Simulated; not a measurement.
# CH5ClFN2Ta: results and run times by method

CH5ClFN2Ta has 11 atoms, and is taken here as neutral and with spin multiplicity 1. A run at the CCSD(T)/def2-QZVPP level (529 basis functions) finished in 4.3 min, on one NVIDIA H100 GPU and 1 thread of an AMD EPYC 7R13 (Zen 3). Every run below took under five minutes.

Neighbour distances include: Ta–Cl 2.34 Å, Ta–F 1.90 Å, Ta–N 1.76 to 1.96 Å, C–N 1.42 Å. Single points, run with an electronic-structure code. Settings: core potential. Each one ran with one NVIDIA H100 GPU and 1 thread of an AMD EPYC 7R13 (Zen 3).

| Method | Basis | Energy (hartree) | Correlation energy (hartree) | Wall time | Notes |
| --- | --- | --- | --- | --- | --- |
| PBE | def2-TZVP (231 functions) | −767.60093 | – | 4.8 s | unrestricted |
| r²SCAN | def2-TZVP (231 functions) | −767.90913 | – | 6.0 s | unrestricted |
| HF | def2-SVP (131 functions) | −764.85977 | – | 4.8 s | unrestricted |
| B3LYP | def2-TZVP (231 functions) | −768.06834 | – | 6.0 s | unrestricted |
| PBE0 | def2-TZVP (231 functions) | −767.59202 | – | 8.0 s | unrestricted |
| ωB97M-V | def2-TZVP (231 functions) | −767.82657 | – | 14 s | unrestricted |
| B2PLYP | def2-TZVP (231 functions) | −767.54109 | – | 7.5 s | 13 frozen orbitals; unrestricted |
| CCSD(T) | def2-TZVPP (292 functions) | −766.64278 | −1.29850 | 14 s | 13 frozen orbitals |
| CCSD(T) | def2-QZVPP (529 functions) | −766.75544 | −1.38608 | 4.3 min | 13 frozen orbitals |

No ratio to PBE/def2-TZVP is drawn for the higher levels, because of different settings or searches for a lower state.

The CCSD(T)/def2-QZVPP run was launched with `dft run in.yaml --threads 1 --pin off --events-out ev --progress --plain --max-ram 16896MiB --backend cuda --devices 0, --max-vram 18GiB`.

Times are wall-clock times, each measured once on a shared host, where other jobs can slow it. Other jobs may have used the GPU too. The times of the program are those of a development build of December 2026. Unless noted, its times include a search for a lower state from other starts. The results hold for the settings shown, and need not be converged.
